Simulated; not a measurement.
# Timings for C2H3OS: PBE, CCSD(T) and more

C2H3OS has 7 atoms, and is taken here with a charge of +1 and with spin multiplicity 1. A run at the CCSD(T)/def2-TZVPP level (177 basis functions) took 46 s, on 2 threads of an Arm Neoverse V2. Every run below took under a minute.

Neighbour distances include: C–S 1.61 Å, C–O 1.26 Å, C–C 1.44 Å, O–H 0.98 Å. Single points, computed with an electronic-structure code. Settings: def2-TZVPP (177 functions). Hardware for each run: 2 threads of an Arm Neoverse V2.

| Method | Energy (hartree) | Correlation energy (hartree) | HOMO–LUMO gap (eV) | Wall time | Notes |
| --- | --- | --- | --- | --- | --- |
| PBE-D4 | −550.81413 | – | – | 2.3 s |  |
| r²SCAN-D4 | −551.04335 | – | – | 4.9 s |  |
| B3LYP-D4 | −551.18125 | – | – | 2.9 s |  |
| PBE0-D4 | −550.84368 | – | 2.67 | 2.9 s |  |
| ωB97M-V | −551.07984 | – | – | 8.5 s |  |
| CCSD(T) | −550.38441 | −0.76017 | – | 46 s | 8 frozen orbitals |

With matching settings and hardware, r²SCAN-D4 took about 2.1 times as long as PBE-D4, ωB97M-V about 3.7 times and CCSD(T) about 20 times.

The CCSD(T) run was launched with `dft run in.yaml --threads 2 --pin off --events-out ev --progress --plain --max-ram 4352MiB`.

Times are wall-clock times, each measured once on a shared host, where other jobs can slow it. The times of the program are those of a development build of December 2026. Unless noted, its times include a search for a lower state from other starts. The results hold for the settings shown, and need not be converged.
